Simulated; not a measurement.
# The cost of calculations on TiIn16O24

The system is a supercell of composition TiIn16O24 with a charge of +2 per cell. A run at the HSE06 level (41 atoms, 1×1×1 shifted k mesh) finished in 41 s, on 8 threads of an Intel Xeon 6975P-C (Granite Rapids), building on an earlier run. Every run below took under a minute.

Cell: 41 atoms, edges of 8.910 Å, angles of 109.5°, 13.28 Å³ per atom. Single points with forces, run with an electronic-structure code. Settings: a 1×1×1 shifted k mesh; no spin polarisation. Each run used 8 threads of an Intel Xeon 6975P-C (Granite Rapids).
- PBE (plane waves to 550 eV with PAW (an earlier set)): 3.8 s; gap 1.03 eV, largest force 0.037 eV/Å
- r²SCAN (plane waves to 500 eV with PAW (an earlier set)): 5.4 s; gap 1.23 eV, largest force 0.337 eV/Å
- HSE06 (plane waves to 420 eV with PAW (an earlier set); started from an earlier run; also populations and analysis of states): 41 s; gap 1.86 eV, largest force 0.735 eV/Å

No ratio to PBE is drawn for r²SCAN or HSE06, since the runs differ in settings. At one k point in this cell, the results of HSE06 may be off.

The HSE06 run was launched with `dft run input.yaml --threads 8 --pin off --max-ram 18841MiB --backend cpu --events-out ev --progress --plain --runs-dir out`.

Times are wall-clock times, each measured once on a host shared with other jobs, which makes it rough. The times of the program are those of a development build of December 2026. Gaps lie between the cell's highest filled and lowest empty level on the k mesh. The 1×1×1 mesh is coarse, and a denser one would cost more. Results belong to these settings; their convergence is not shown here.
